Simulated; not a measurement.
# Timings for CH4NSn: HF and r²SCAN

CH4NSn (SMILES C[N]=[Sn-2].[H+]) has 7 atoms, and is taken here with a charge of −1 and with spin multiplicity 1. A run at the r²SCAN-D4/def2-SVPD level (104 basis functions) needed 1.8 s, on 2 threads of an Arm Neoverse V2.

Neighbour distances: Sn–N 1.87 Å, C–N 1.41 Å, C–H 1.11 Å. No bond of normal length joins CH3NSn and H, which come within 2.27 Å. Single points, computed with an electronic-structure code. Each one ran with 2 threads of an Arm Neoverse V2.

| Method | Basis | Energy (hartree) | HOMO–LUMO gap (eV) | Wall time | Notes |
| --- | --- | --- | --- | --- | --- |
| r²SCAN-D4 | def2-SVPD (104 functions) | −309.46791 | 2.21 | 1.8 s | no search from other starts; core potential |
| HF | STO-3G (41 functions) | −6056.43921 | – | 0.28 s |  |

No ratio is drawn from the two times, since the runs differ in settings. The highest filled level lies above zero in at least one run, where the extra charge is then held only by the finite basis.

The r²SCAN-D4/def2-SVPD run was launched with `dft run input.yaml --threads 2 --pin off --max-ram 4350MiB --events-out events.jsonl --progress --plain --runs-dir runs`.

Each time is the wall time of a single run on a shared host, where other jobs can slow it. The times of the program are those of a development build of December 2026. Unless noted, its times include a search for a lower state from other starts. Results belong to these settings; their convergence is not shown here.
